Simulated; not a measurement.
# C7H7FSi: results and run times by method

C7H7FSi (SMILES F[SiH2]c1ccc2c(c1)C2) has 16 atoms, and is taken here as neutral and with spin multiplicity 1. A run at the CCSD(T)/def2-SVP level (165 basis functions) took 57 s, on 4 threads of an Arm Neoverse V2. Every run below took under a minute.

Neighbour distances include: Si–F 1.63 Å, Si–C 1.87 Å, C–C 1.35 to 1.49 Å, Si–H 1.49 Å. Single points, computed with an electronic-structure code. Hardware for each run: 4 threads of an Arm Neoverse V2.
- MP2 (def2-TZVPP, 388 functions; 13 frozen orbitals): 13 s; energy −659.10842 hartree, correlation energy −1.47209 hartree
- CCSD(T) (def2-SVP, 165 functions; 13 frozen orbitals): 57 s; energy −658.40423 hartree, correlation energy −1.29236 hartree

No ratio is drawn from the two times, since the runs differ in settings.

Another geometry was used too. Neighbour distances include: Si–F 1.61 Å, Si–C 1.88 Å, C–C 1.35 to 1.49 Å, Si–H 1.46 Å. Single point, computed with an electronic-structure code. Settings: def2-SVP (165 functions); no search from other starts. r²SCAN-D4 took 2.5 s on 4 threads of an Arm Neoverse V2. Result: energy −659.66055 hartree.

The CCSD(T)/def2-SVP run was launched with `dft run input.yaml --threads 4 --pin off --max-ram 7830MiB --events-out events.jsonl --progress --plain --runs-dir runs`.

Times are wall-clock times, each measured once on a host shared with other jobs, which makes it rough. The program was a development build of December 2026, and later builds may differ in speed. Unless noted, its times include a search for a lower state from other starts. The results hold for the settings shown, and need not be converged.
